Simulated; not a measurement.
# V5H19O22: results and run times by method

V5H19O22 has 46 atoms, and is taken here as neutral and with spin multiplicity 1. A run at the RPA@PBE/def2-SVP level (558 basis functions) finished in 14 s, on one NVIDIA H100 GPU and 2 threads of an AMD EPYC 7R13 (Zen 3), building on an earlier run.

Neighbour distances: V–O 1.60 to 2.25 Å, V–H 2.29 Å, O–H 0.97 to 1.08 Å. No bond of normal length joins its 5 pieces, which come within 1.38 Å. Single points, computed with an electronic-structure code. Settings: def2-SVP (558 functions). Hardware for each run: one NVIDIA H100 GPU and 2 threads of an AMD EPYC 7R13 (Zen 3).

| Method | Energy (hartree) | Correlation energy (hartree) | HOMO–LUMO gap (eV) | Dipole (D) | Wall time | Notes |
| --- | --- | --- | --- | --- | --- | --- |
| PBE-D4 | −6382.90281 | – | 2.78 | 5.06 | 6.0 s | no search from other starts; density fitting; started from an earlier run; also forces |
| r²SCAN-D4 | −6384.69781 | – | 3.03 | – | 8.0 s | no search from other starts; density fitting; started from an earlier run |
| HF | −6370.45718 | – | 12.62 | – | 4.5 s | no search from other starts; density fitting; started from an earlier run |
| HSE06-D4 | −6382.50132 | – | 4.25 | – | 8.0 s | no search from other starts; density fitting; started from an earlier run |
| PBE0 | −6382.55256 | – | – | 5.18 | 14 s | density fitting; also forces |
| PBE-QIDH | −6381.03393 | – | – | – | 7.5 s | 47 frozen orbitals; no search from other starts; density fitting; started from an earlier run |
| MP2 | −6377.31982 | −6.86111 | – | – | 10 s | 47 frozen orbitals; no search from other starts; started from an earlier run |
| RPA@PBE | −6379.45428 | −9.55716 | – | – | 14 s | 47 frozen orbitals; no search from other starts; started from an earlier run |

No ratio to PBE-D4 is drawn for the higher levels, since the runs differ in settings.

The RPA@PBE run was launched with `dft run in.yaml --threads 2 --pin off --events-out ev --progress --plain --max-ram 22528MiB --backend cuda --devices 0, --max-vram 18GiB`.

Times are wall-clock times, each measured once on a shared host, where other jobs can slow it. Other jobs may have used the GPU too. The program was a development build of December 2026, and later builds may differ in speed. Unless noted, its times include a search for a lower state from other starts. The results hold for the settings shown, and need not be converged.
